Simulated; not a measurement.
# How long does CCSD(T) take for Si2H3F2?

Si2H3F2 (SMILES F[SiH-][SiH2]F) has 7 atoms, and is taken here with a charge of −1 and with spin multiplicity 1. A run at the CCSD(T)/def2-SVPD level (118 basis functions) needed 10 s, on 2 threads of an Intel Xeon Platinum 8488C (Sapphire Rapids).

Neighbour distances: Si–Si 2.37 Å, Si–F 1.69 to 1.73 Å, Si–H 1.52 to 1.56 Å. Single points, computed with an electronic-structure code. Each one ran with 2 threads of an Intel Xeon Platinum 8488C (Sapphire Rapids).

| Method | Basis | Energy (hartree) | Correlation energy (hartree) | Wall time | Notes |
| --- | --- | --- | --- | --- | --- |
| MP2 | def2-TZVPPD (227 functions) | −779.47290 | −0.76464 | 5.4 s | 12 frozen orbitals |
| CCSD(T) | def2-SVPD (118 functions) | −778.92745 | −0.66449 | 10 s | 12 frozen orbitals |

No cost ratio is given, since the runs differ in settings.

Another geometry was used too. Neighbour distances: Si–Si 2.23 Å, Si–F 1.66 to 1.72 Å, Si–H 1.50 to 1.53 Å. Single point, run with an electronic-structure code. Settings: def2-SVPD (118 functions); no search from other starts. r²SCAN-D4 took 1.3 s on 2 threads of an Intel Xeon Platinum 8488C (Sapphire Rapids). Result: energy −780.12777 hartree, HOMO–LUMO gap 2.82 eV.

The highest filled level lies above zero in at least one run, where the extra charge is then held only by the finite basis.

The CCSD(T)/def2-SVPD run was launched with `dft run input.yaml --threads 2 --pin off --max-ram 4350MiB --events-out events.jsonl --progress --plain --runs-dir runs`.

Times are wall-clock times, each measured once on a shared host, where other jobs can slow it. The times of the program are those of a development build of December 2026. Unless noted, its times include a search for a lower state from other starts. The results hold for the settings shown, and need not be converged.
